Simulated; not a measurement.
# Timings for Sn11Ge53: PBE, HSE06 and more

The system is a periodic cell of composition Sn11Ge53. A run at the HSE06+SOC level (64 atoms, 1×1×1 k mesh) finished in 12 min, on one NVIDIA GB300 GPU and 8 threads of an Arm Neoverse V2.

Cell: 64 atoms, space group P1, edges of 11.651 Å, angles of 90°, 24.71 Å³ per atom. Single points with forces, populations and analysis of states, computed with an electronic-structure code. Settings: a 1×1×1 k mesh. Each run used one NVIDIA GB300 GPU and 8 threads of an Arm Neoverse V2.

| Method | Basis | Gap (eV) | Largest force (eV/Å) | Wall time | Notes |
| --- | --- | --- | --- | --- | --- |
| PBE | PAW, 420 eV | 0.03 | 0.426 | 3.8 s | no spin polarisation |
| r²SCAN | PAW, 500 eV | none | 0.280 | 7.2 s | no spin polarisation |
| HSE06+SOC | PAW, 420 eV | – | 0.300 | 12 min | noncollinear spin |

No ratio to PBE is drawn for r²SCAN or HSE06+SOC, since the runs differ in settings. At one k point in this cell, the results of HSE06+SOC may be off.

The HSE06+SOC run was launched with `dft run in.yaml --threads 8 --pin off --max-ram 118750MiB --runs-dir r --events-out ev --progress --plain --backend cuda --devices 0,`.

Times are wall-clock times, each measured once on a host shared with other jobs, which makes it rough. Other jobs may have used the GPU too. The program was a development build of December 2026, and later builds may differ in speed. With spin, its times can include a search for a lower state. Gaps are read on the k mesh, which can miss the band edges. The 1×1×1 mesh is coarse, and a denser one would cost more. Results belong to these settings; their convergence is not shown here.
